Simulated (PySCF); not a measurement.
# Timings for C8H16OSi: CAM-B3LYP and PBE0

C8H16OSi (SMILES C1CCC([SiH]2CCCO2)C1) has 26 atoms, and is taken here as neutral and with spin multiplicity 1. An NMR calculation at the PBE0/pcSseg-1 level (257 basis functions) needed 67 s in PySCF, on 1 thread of an Arm Neoverse V1. Every run below took under five minutes.

Neighbour distances include: Si–O 1.69 Å, Si–C 1.87 to 1.89 Å, C–O 1.41 Å, C–C 1.53 to 1.55 Å. NMR calculations, computed with PySCF 2.14.0 (with in-house routines). Settings: pcSseg-1 (257 functions); density fitting. Each one ran with 1 thread of an Arm Neoverse V1.

| Method | Mean C shielding (ppm) | Mean H shielding (ppm) | HOMO–LUMO gap (eV) | Wall time | Notes |
| --- | --- | --- | --- | --- | --- |
| CAM-B3LYP | 150.6 | 29.51 | 10.87 | 90 s |  |
| PBE0 | 152.4 | 29.42 | 8.58 | 67 s | also field gradients |

No cost ratio is given, since the runs differ in settings.

Times are wall-clock times, each measured once on a shared host, where other jobs can slow it. The results hold for the settings shown, and need not be converged.
